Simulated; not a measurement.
# CH4F2OSi at 12 levels of theory: results, times and hardware

CH4F2OSi has 9 atoms, and is taken here as neutral and with spin multiplicity 1. A run at the CCSD(T)/def2-TZVPP level (222 basis functions) needed 2.1 min, on 4 threads of an Arm Neoverse V1. Every run below took under five minutes.

Neighbour distances include: Si–F 1.59 to 1.61 Å, Si–O 2.04 Å, Si–C 2.26 Å, C–O 1.27 Å. The geometry comes from a search for a transition state. Single points, run with an electronic-structure code. Hardware for each run: 4 threads of an Arm Neoverse V1.

| Method | Basis | Energy (hartree) | Correlation energy (hartree) | HOMO–LUMO gap (eV) | Wall time | Notes |
| --- | --- | --- | --- | --- | --- | --- |
| BLYP-D4 | def2-TZVPP (222 functions) | −605.08656 | – | – | 1.6 s |  |
| PBE-D4 | def2-TZVPP (222 functions) | −604.65579 | – | – | 1.6 s |  |
| B97M-V | def2-TZVPP (222 functions) | −604.95157 | – | – | 7.5 s |  |
| r²SCAN-D4 | def2-TZVPP (222 functions) | −604.95806 | – | – | 3.5 s |  |
| HF | STO-3G (33 functions) | −595.10762 | – | – | 0.10 s |  |
| B3LYP-D4 | def2-TZVPP (222 functions) | −605.15312 | – | – | 2.1 s |  |
| PBE0-D4 | def2-TZVPP (222 functions) | −604.68205 | – | 6.59 | 2.3 s |  |
| ωB97M-V | def2-TZVPP (222 functions) | −605.00895 | – | – | 7.0 s |  |
| B2PLYP | def2-TZVPP (222 functions) | −604.81224 | – | – | 4.5 s | 9 frozen orbitals |
| MP2 | def2-QZVPP (418 functions) | −604.21947 | −1.12609 | – | 24 s | 9 frozen orbitals |
| RPA@PBE | def2-TZVPP (222 functions) | −604.61608 | −1.62468 | – | 4.1 s | 9 frozen orbitals |
| CCSD(T) | def2-TZVPP (222 functions) | −604.16293 | −1.09439 | – | 2.1 min | 9 frozen orbitals |

With matching settings and hardware, B2PLYP/def2-TZVPP took about 2.7 times as long as PBE-D4/def2-TZVPP, RPA@PBE/def2-TZVPP about 2.5 times and CCSD(T)/def2-TZVPP about 76 times. No ratio to PBE-D4/def2-TZVPP is drawn for MP2/def2-QZVPP, since the runs differ in settings.

The CCSD(T)/def2-TZVPP run was launched with `dft run in.yaml --threads 4 --pin off --events-out ev --progress --plain --max-ram 9574MiB`.

Times are wall-clock times, each measured once on a host shared with other jobs, which makes it rough. The program was a development build of December 2026, and later builds may differ in speed. Unless noted, its times include a search for a lower state from other starts. The results hold for the settings shown, and need not be converged.
